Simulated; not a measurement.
# What PBE and r²SCAN cost for Sc2NCl2

The system is a crystal of composition Sc2NCl2. A relaxation of cell and atoms at the r²SCAN level (5 atoms, 12×12×4 k mesh) finished in 76 s, on 1 thread of an Arm Neoverse V2.

Starting cell: 5 atoms, space group P-3m1, edges of 3.362, 3.362 and 9.072 Å, angles of 90°, 90° and 120°, 17.76 Å³ per atom. Relaxations of cell and atoms, computed with an electronic-structure code. Settings: a 12×12×4 k mesh; no spin polarisation.
- PBE (plane waves to 420 eV with PAW): 92 s on 1 thread of an Arm Neoverse V1; relaxed volume 19.12 Å³/atom, no gap
- r²SCAN (plane waves to 500 eV with PAW): 76 s on 1 thread of an Arm Neoverse V2; relaxed volume 17.71 Å³/atom, no gap

No cost ratio is given, since the runs differ in hardware and settings.

The r²SCAN run was launched with `dft run input.yaml --threads 1 --pin off --max-ram 2560MiB --backend cpu --events-out ev --progress --plain --runs-dir out`.

Each time is the wall time of a single run on a shared host, where other jobs can slow it. The times of the program are those of a development build of December 2026. Results belong to these settings; their convergence is not shown here.
